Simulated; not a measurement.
# The cost of calculations on C5H5N3

C5H5N3 (SMILES N#Cc1[nH]ccc1N) has 13 atoms, and is taken here as neutral and with spin multiplicity 1. A run at the CCSD(T)/def2-SVP level (137 basis functions) finished in 79 s, on 2 threads of an Arm Neoverse V1. Every run below took under five minutes.

Neighbour distances: C–N 1.17 to 1.39 Å, C–C 1.39 to 1.42 Å, N–H 1.01 Å, C–H 1.09 Å. Single points, run with an electronic-structure code. Each one ran with 2 threads of an Arm Neoverse V1.

| Method | Basis | Energy (hartree) | Correlation energy (hartree) | Wall time | Notes |
| --- | --- | --- | --- | --- | --- |
| MP2 | def2-TZVPP (318 functions) | −357.08756 | −1.38034 | 31 s | 8 frozen orbitals |
| CCSD(T) | def2-SVP (137 functions) | −356.51785 | −1.21162 | 79 s | 8 frozen orbitals |

No cost ratio is given, since the runs differ in settings.

Another geometry was used too. Neighbour distances: C–N 1.15 to 1.38 Å, C–C 1.37 to 1.41 Å, N–H 1.01 Å, C–H 1.07 Å. Single point, computed with an electronic-structure code. Settings: def2-SVP (137 functions); no search from other starts. r²SCAN-D4 took 4.2 s on 2 threads of an Arm Neoverse V1. Result: energy −357.31212 hartree, HOMO–LUMO gap 4.06 eV.

The CCSD(T)/def2-SVP run was launched with `dft run input.yaml --threads 2 --pin off --max-ram 5220MiB --events-out events.jsonl --progress --plain --runs-dir runs`.

Times are wall-clock times, each measured once on a shared host, where other jobs can slow it. The program was a development build of December 2026, and later builds may differ in speed. Unless noted, its times include a search for a lower state from other starts. Results belong to these settings; their convergence is not shown here.
